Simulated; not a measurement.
# C2H4ClIO: results and run times by method

C2H4ClIO has 9 atoms, and is taken here with a charge of −1 and with spin multiplicity 2. A run at the r²SCAN0/def2-TZVP level (204 basis functions) took 15 s, on 4 threads of an Arm Neoverse V1. Every run below took under a minute.

Neighbour distances: C–I 2.14 Å, C–Cl 1.80 Å, C–O 1.35 to 1.42 Å, C–H 1.09 to 1.10 Å. Single point with forces, computed with an electronic-structure code. Settings: def2-SVPD (157 functions); unrestricted; no search from other starts; core potential. ωB97X took 12 s on 4 threads of an Arm Neoverse V1. Result: energy −911.47237 hartree.

Another geometry was used too. Neighbour distances: C–I 2.18 Å, C–Cl 1.83 Å, C–O 1.18 to 1.63 Å, C–H 0.99 to 1.21 Å. The geometry need not be a minimum. Single point, computed with an electronic-structure code. Settings: def2-TZVP (204 functions); unrestricted; core potential. r²SCAN0 took 15 s on 4 threads of an Arm Neoverse V1. Result: energy −911.67044 hartree.

The r²SCAN0/def2-TZVP run was launched with `dft run in.yaml --threads 4 --pin off --events-out ev --progress --plain --max-ram 10444MiB`.

Times are wall-clock times, each measured once on a shared host, where other jobs can slow it. The times of the program are those of a development build of December 2026. Unless noted, its times include a search for a lower state from other starts. The results hold for the settings shown, and need not be converged.
